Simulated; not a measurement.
C2H5BO3: results and run times by method

C2H5BO3 (SMILES CBOC(=O)O) has 11 atoms, and is taken here as neutral and with spin multiplicity 1. A run at the CCSD(T)/def2-TZVPP level (256 basis functions) needed 3.3 min, on 4 threads of an Arm Neoverse V1. Every run below took under five minutes.

Neighbour distances include: C–O 1.19 to 1.34 Å, B–O 1.38 Å, B–C 1.55 Å, O–H 0.97 Å. Single points, run with an electronic-structure code. Each run used 4 threads of an Arm Neoverse V1.

Method     Basis                       Energy (hartree)  Correlation energy (hartree)  HOMO–LUMO gap (eV)  Dipole (D)  Wall time  Notes
PBE-D4     def2-TZVPP (256 functions)  −329.57969        –                             5.18                1.04        2.3 s      also forces
r²SCAN-D4  def2-TZVPP (256 functions)  −329.78332        –                             5.91                1.06        4.2 s      also forces
B3LYP-D4   def2-TZVPP (256 functions)  −329.97225        –                             7.44                1.00        4.0 s      also forces
PBE0-D4    def2-TZVPP (256 functions)  −329.58940        –                             7.96                –           2.6 s
ωB97X-V    def2-TZVPP (256 functions)  −329.84889        –                             12.72               –           7.0 s
B2PLYP     def2-TZVPP (256 functions)  −329.71484        –                             –                   –           5.0 s      6 frozen orbitals
MP2        def2-QZVPP (492 functions)  −329.35879        −1.20266                      –                   –           21 s       6 frozen orbitals
CCSD(T)    def2-TZVPP (256 functions)  −329.32941        −1.18834                      –                   –           3.3 min    6 frozen orbitals

On like hardware and at like settings, r²SCAN-D4/def2-TZVPP took about 1.8 times as long as PBE-D4/def2-TZVPP, and B3LYP-D4/def2-TZVPP about 1.7 times. No ratio to PBE-D4/def2-TZVPP is drawn for the other higher levels, since the runs differ in settings.

The CCSD(T)/def2-TZVPP run was launched with:
    dft run in.yaml --threads 4 --pin off --events-out ev --progress --plain --max-ram 10444MiB

Times are wall-clock times, each measured once on a host shared with other jobs, which makes it rough. The program was a development build of December 2026, and later builds may differ in speed. Unless noted, its times include a search for a lower state from other starts. Results belong to these settings; their convergence is not shown here.
